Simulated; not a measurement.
# How long does r²SCAN take for Si3H5?

Si3H5 has 8 atoms, and is taken here with a charge of +1 and with spin multiplicity 1. A run at the r²SCAN-D4/def2-SVP level (79 basis functions) needed 1.1 s, on 1 thread of an Intel Xeon 6975P-C (Granite Rapids).

Neighbour distances: Si–Si 2.29 Å, Si–H 1.47 to 1.63 Å. No bond of normal length joins Si2H3 and SiH2, which come within 2.02 Å. Single points, computed with an electronic-structure code. Hardware for each run: 1 thread of an Intel Xeon 6975P-C (Granite Rapids).

| Method | Basis | Energy (hartree) | HOMO–LUMO gap (eV) | Wall time | Notes |
| --- | --- | --- | --- | --- | --- |
| r²SCAN-D4 | def2-SVP (79 functions) | −870.65671 | 1.07 | 1.1 s | no search from other starts |
| HF | STO-3G (32 functions) | −859.37471 | – | 0.12 s |  |

No cost ratio is given, since the runs differ in settings.

The r²SCAN-D4/def2-SVP run was launched with `dft run input.yaml --threads 1 --pin off --max-ram 2610MiB --events-out events.jsonl --progress --plain --runs-dir runs`.

Each time is the wall time of a single run on a shared host, where other jobs can slow it. The times of the program are those of a development build of December 2026. Unless noted, its times include a search for a lower state from other starts. Results belong to these settings; their convergence is not shown here.
